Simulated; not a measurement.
# What PBE and r²SCAN cost for ScPd2In

The system is a crystal of composition ScPd2In. A relaxation of cell and atoms at the r²SCAN level (4 atoms, 12×12×12 k mesh) needed 80 s, on 1 thread of an Arm Neoverse V2. Every run below took under five minutes.

Starting cell: 4 atoms, space group Fm-3m, edges of 4.627 Å, angles of 60°, 17.51 Å³ per atom. Relaxations of cell and atoms, computed with an electronic-structure code. Settings: a 12×12×12 k mesh; no spin polarisation.

| Method | Basis | Relaxed volume (Å³/atom) | Gap (eV) | Wall time | Hardware |
| --- | --- | --- | --- | --- | --- |
| PBE | PAW, 420 eV | 17.86 | none | 48 s | 1 thread, Intel Xeon Platinum 8488C (Sapphire Rapids) |
| r²SCAN | PAW, 500 eV | 17.41 | none | 80 s | 1 thread, Arm Neoverse V2 |

No cost ratio is given, since the runs differ in hardware and settings.

The r²SCAN run was launched with `dft run input.yaml --threads 1 --pin off --max-ram 2560MiB --backend cpu --events-out ev --progress --plain --runs-dir out`.

Times are wall-clock times, each measured once on a host shared with other jobs, which makes it rough. The times of the program are those of a development build of December 2026. The results hold for the settings shown, and need not be converged.
